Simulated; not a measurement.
# What HF and r²SCAN cost for C2H5GeLiO

C2H5GeLiO has 10 atoms, and is taken here as neutral and with spin multiplicity 1. A run at the r²SCAN-D4/def2-SVP level (108 basis functions) took 3.9 s, on 2 threads of an Arm Neoverse V1.

Neighbour distances include: Ge–O 1.84 Å, Ge–C 2.04 Å, Li–Ge 2.69 Å, C–O 1.43 Å. Single points, computed with an electronic-structure code. Hardware for each run: 2 threads of an Arm Neoverse V1.
- r²SCAN-D4 (def2-SVP, 108 functions; no search from other starts): 3.9 s; energy −2238.41709 hartree
- HF (STO-3G, 43 functions): 0.24 s; energy −2210.63747 hartree

No ratio is drawn from the two times, since the runs differ in settings.

The r²SCAN-D4/def2-SVP run was launched with `dft run input.yaml --threads 2 --pin off --max-ram 4350MiB --events-out events.jsonl --progress --plain --runs-dir runs`.

Times are wall-clock times, each measured once on a shared host, where other jobs can slow it. The times of the program are those of a development build of December 2026. Unless noted, its times include a search for a lower state from other starts. Results belong to these settings; their convergence is not shown here.
